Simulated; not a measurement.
What PBE and CCSDT(Q) cost for CHOSi

CHOSi has 4 atoms, and is taken here with a charge of +1 and with spin multiplicity 5, which need not be its ground state. A run at the CCSDT(Q)/cc-pVTZ level (108 basis functions) finished in 72 s, on one NVIDIA H100 GPU and 2 threads of an AMD EPYC 7R13 (Zen 3).

Neighbour distances: Si–O 1.53 Å, Si–C 1.82 Å, C–H 1.08 Å. Single points, computed with an electronic-structure code.

Method    Basis                       Energy (hartree)  Correlation energy (hartree)  Wall time  Hardware                                            Notes
PBE       cc-pVTZ (108 functions)     −402.62189        –                             4.3 s      1 × NVIDIA H100 + 2 threads, AMD EPYC 7R13 (Zen 3)  unrestricted
r²SCAN    cc-pVTZ (108 functions)     −402.82858        –                             3.4 s      1 × NVIDIA H100 + 2 threads, AMD EPYC 7R13 (Zen 3)  unrestricted; also forces
HF        cc-pVTZ (108 functions)     −401.85332        –                             6.5 s      1 thread, AMD EPYC 7R13 (Zen 3)                     unrestricted
B3LYP     cc-pVTZ (108 functions)     −402.92137        –                             6.0 s      1 × NVIDIA H100 + 2 threads, AMD EPYC 7R13 (Zen 3)  unrestricted
PBE0      cc-pVTZ (108 functions)     −402.65698        –                             4.4 s      1 × NVIDIA H100 + 2 threads, AMD EPYC 7R13 (Zen 3)  unrestricted; also forces
r²SCANh   cc-pVTZ (108 functions)     −402.82218        –                             3.4 s      1 × NVIDIA H100 + 2 threads, AMD EPYC 7R13 (Zen 3)  unrestricted
B2PLYP    cc-pVTZ (108 functions)     −402.70345        –                             5.5 s      1 × NVIDIA H100 + 2 threads, AMD EPYC 7R13 (Zen 3)  7 frozen orbitals; unrestricted
MP2       cc-pVDZ (51 functions)      −402.05634        −0.27806                      4.4 s      1 thread, Arm Neoverse N1                           7 frozen orbitals; restricted open-shell
RPA@PBE   cc-pVTZ (108 functions)     −402.45577        −0.64285                      6.0 s      1 × NVIDIA H100 + 2 threads, AMD EPYC 7R13 (Zen 3)  7 frozen orbitals; unrestricted
CCSD(T)   cc-pVTZ (108 functions)     −402.24410        −0.39077                      10 s       1 × NVIDIA H100 + 2 threads, AMD EPYC 7R13 (Zen 3)  7 frozen orbitals; unrestricted; also forces
CCSD(T)   def2-QZVPP (214 functions)  −402.28846        −0.41659                      3.0 min    4 threads, Arm Neoverse V2                          7 frozen orbitals; unrestricted
CCSDT(Q)  cc-pVTZ (108 functions)     −402.24635        −0.39302                      72 s       1 × NVIDIA H100 + 2 threads, AMD EPYC 7R13 (Zen 3)  7 frozen orbitals; unrestricted

No ratio to PBE/cc-pVTZ is drawn for the higher levels, because of different hardware or settings or searches for a lower state. CCSDT(Q)/cc-pVTZ lies 2.25 millihartree below CCSD(T)/cc-pVTZ.

The CCSDT(Q)/cc-pVTZ run was launched with:
    dft run in.yaml --threads 2 --pin off --events-out ev --progress --plain --max-ram 24576MiB --backend cuda --devices 0, --max-vram 18GiB

Times are wall-clock times, each measured once on a host shared with other jobs, which makes it rough. Other jobs may have used the GPU too. The program was a development build of December 2026, and later builds may differ in speed. Unless noted, its times include a search for a lower state from other starts. Results belong to these settings; their convergence is not shown here.
